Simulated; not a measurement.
# C14H8O2 at 6 levels of theory: results, times and hardware

C14H8O2 (SMILES O=C1c2ccccc2C(=O)c2ccccc21) has 24 atoms, and is taken here as neutral and with spin multiplicity 1. A run at the MP2/def2-SVP level (264 basis functions) needed 9.5 s, on 4 threads of an Intel Xeon Platinum 8488C (Sapphire Rapids), building on an earlier run. Every run below took under a minute.

Neighbour distances: C–O 1.23 Å, C–C 1.40 to 1.49 Å, C–H 1.10 Å. Single points, computed with an electronic-structure code. Settings: no search from other starts. Hardware for each run: 4 threads of an Intel Xeon Platinum 8488C (Sapphire Rapids).

| Method | Basis | Energy (hartree) | Correlation energy (hartree) | HOMO–LUMO gap (eV) | Wall time | Notes |
| --- | --- | --- | --- | --- | --- | --- |
| PBE-D4 | def2-TZVP (544 functions) | −688.23154 | – | 2.16 | 9.0 s | started from an earlier run |
| r²SCAN-D4 | def2-TZVP (544 functions) | −688.66385 | – | 2.52 | 18 s | started from an earlier run; also forces |
| HF | 6-31G (160 functions) | −684.30235 | – | 10.03 | 2.3 s |  |
| B3LYP-D4 | 6-31G (160 functions) | −688.65439 | – | 4.16 | 3.6 s |  |
| PBE0-D4 | def2-TZVP (544 functions) | −688.25580 | – | 4.56 | 35 s | started from an earlier run; also forces |
| MP2 | def2-SVP (264 functions) | −686.19774 | −2.14592 | – | 9.5 s | 16 frozen orbitals; started from an earlier run |

At the same numerical settings on the same kind of machine, B3LYP-D4/6-31G took about 1.5 times as long as HF/6-31G. No ratio to HF/6-31G is drawn for PBE0-D4/def2-TZVP or MP2/def2-SVP, since the runs differ in settings.

The MP2/def2-SVP run was launched with `dft run in.yaml --threads 4 --pin off --events-out ev --progress --plain --max-ram 6963MiB`.

Times are wall-clock times, each measured once on a host shared with other jobs, which makes it rough. The times of the program are those of a development build of December 2026. The results hold for the settings shown, and need not be converged.
